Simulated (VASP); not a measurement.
# How long does r²SCAN take for NbNiGaP3?

The system is a crystal of composition NbNiGaP3. A run at the r²SCAN level (6 atoms, 6×6×8 k mesh) needed 8.4 min in VASP, with 1 MPI rank on an AMD EPYC (Zen 5).

Cell: 6 atoms, space group P-6m2, edges of 5.504, 5.504 and 3.681 Å, angles of 90°, 90° and 120°, 16.10 Å³ per atom. Single points with forces and stress, computed with VASP 6.6.1. Settings: a 6×6×8 k mesh; no spin polarisation.
- PBE (plane waves to 600 eV with PAW (Ga_d, Nb_sv, Ni, P)): 1.8 min with 1 MPI rank on an Intel Xeon (Emerald Rapids); no gap, pressure −0.2 GPa, largest force 0.025 eV/Å
- r²SCAN (plane waves to 660 eV with PAW (Ga_d, Nb_sv, Ni, P); also fields on a grid): 8.4 min with 1 MPI rank on an AMD EPYC (Zen 5); no gap, pressure −2.4 GPa, largest force 0.416 eV/Å

No ratio is drawn from the two times, since the runs differ in hardware and settings. The time of r²SCAN includes a first step with PBE, which took 2.3 min.

Each step of the r²SCAN run was launched with `mpirun -np 1 vasp_std > vasp.out`.

Times are wall-clock times, each measured once on a host shared with other jobs, which makes it rough. Results belong to these settings; their convergence is not shown here.
